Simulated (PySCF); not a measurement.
# How long does PBE0 take for C7H12?

C7H12 (SMILES C=C(C)C1CCC1) has 19 atoms, and is taken here as neutral and with spin multiplicity 1. A TDDFT calculation at the PBE0/def2-SVPD level (236 basis functions) needed 39 s in PySCF, on 1 thread of an Arm Neoverse V1. Every run below took under a minute.

Neighbour distances: C–C 1.32 to 1.54 Å, C–H 1.08 to 1.09 Å. TDDFT calculation with polarisability, computed with PySCF 2.14.0 (with in-house routines). Settings: def2-SVPD (236 functions); density fitting. PBE0 (6 singlets and 2 triplets) took 39 s on 1 thread of an Arm Neoverse V1. Result: lowest singlet excitation 6.67 eV, HOMO–LUMO gap 7.48 eV.

Neighbour distances: C–C 1.32 to 1.54 Å, C–H 1.08 to 1.09 Å. NMR calculation with field gradients, run with PySCF 2.14.0 (with in-house routines). Settings: pcSseg-1 (179 functions); density fitting; continuum solvent, acetonitrile. KT3 took 32 s on 1 thread of an Intel Xeon Platinum 8488C (Sapphire Rapids). Result: mean C shielding 127.8 ppm, mean H shielding 29.18 ppm, HOMO–LUMO gap 5.55 eV.

Each time is the wall time of a single run on a shared host, where other jobs can slow it. Results belong to these settings; their convergence is not shown here.
